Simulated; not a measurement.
Timings for Si2NH8S: HF and r²SCAN

Si2NH8S (SMILES [NH3+][SiH2][SiH2]S) has 12 atoms, and is taken here with a charge of +1 and with spin multiplicity 1. A run at the r²SCAN-D4/def2-SVP level (108 basis functions) finished in 1.7 s, on 2 threads of an Arm Neoverse V2. Every run below took under ten seconds.

Neighbour distances include: Si–S 2.14 Å, Si–Si 2.35 Å, Si–N 1.98 Å, S–H 1.32 Å. Single points, computed with an electronic-structure code. Hardware for each run: 2 threads of an Arm Neoverse V2.

Method     Basis                     Energy (hartree)  Wall time  Notes
r²SCAN-D4  def2-SVP (108 functions)  −1036.06754       1.7 s      no search from other starts
HF         STO-3G (40 functions)     −1022.69094       0.14 s

No cost ratio is given, since the runs differ in settings.

The r²SCAN-D4/def2-SVP run was launched with:
    dft run input.yaml --threads 2 --pin off --max-ram 4350MiB --events-out events.jsonl --progress --plain --runs-dir runs

Times are wall-clock times, each measured once on a host shared with other jobs, which makes it rough. The program was a development build of December 2026, and later builds may differ in speed. Unless noted, its times include a search for a lower state from other starts. The results hold for the settings shown, and need not be converged.
